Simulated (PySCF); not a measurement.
# Timings for LaN3O9: PBE, CAM-B3LYP and more

LaN3O9 has 13 atoms, and is taken here as neutral and with spin multiplicity 1. A run at the CAM-B3LYP level (201 basis functions) took 19 s in PySCF, on 4 threads of an Intel Xeon 6975P-C (Granite Rapids), building on an earlier run. Every run below took under a minute.

Neighbour distances: La–O 2.46 Å, La–N 2.91 Å, N–O 1.18 to 1.28 Å. Single points with forces, run with PySCF 2.14.0. Settings: La lcecp-1-SVP with ECP46, O def2-SVP, N def2-SVP (201 functions); density fitting; started from an earlier run. Each run used 4 threads of an Intel Xeon 6975P-C (Granite Rapids).

| Method | Energy (hartree) | HOMO–LUMO gap (eV) | Wall time |
| --- | --- | --- | --- |
| PBE | −871.35639 | 3.73 | 13 s |
| revPBE | −871.96149 | 3.77 | 15 s |
| M06-L | −872.03050 | 4.35 | 22 s |
| CAM-B3LYP | −871.79746 | 9.06 | 19 s |

No ratio to PBE is drawn for M06-L or CAM-B3LYP, because of a start from an earlier run.

The CAM-B3LYP run was launched with `OMP_NUM_THREADS=4 python run.py`.

Each time is the wall time of a single run on a shared host, where other jobs can slow it. Results belong to these settings; their convergence is not shown here.
